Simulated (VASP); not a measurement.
Timings for PbTeS4: PBE and r²SCAN

The system is a crystal of composition PbTeS4. A run at the r²SCAN level (6 atoms, 8×8×6 k mesh) finished in 57 min in VASP, with 1 MPI rank on an Intel Xeon.

Cell: 6 atoms, space group C2/m, edges of 7.529, 7.529 and 6.610 Å, angles of 114.4°, 114.4° and 29.7°, 27.95 Å³ per atom. Single points with forces and stress, computed with VASP 6.6.1. Settings: an 8×8×6 k mesh; no spin polarisation.

Method  Basis                      Gap (eV)  Pressure (GPa)  Largest force (eV/Å)  Wall time  Hardware
PBE     PAW (Pb_d, S, Te), 500 eV  none      −0.1            0.019                 12 min     1 MPI rank, AMD EPYC (Zen 5)
r²SCAN  PAW (Pb_d, S, Te), 550 eV  none      −1.5            0.174                 57 min     1 MPI rank, Intel Xeon

No ratio is drawn from the two times, since the runs differ in hardware and settings. The time of r²SCAN includes a first step with PBE, which took 12 min.

Each step of the r²SCAN run was launched with:
    mpirun -np 1 vasp_std > vasp.out

Times are wall-clock times, each measured once on a shared host, where other jobs can slow it. The results hold for the settings shown, and need not be converged.
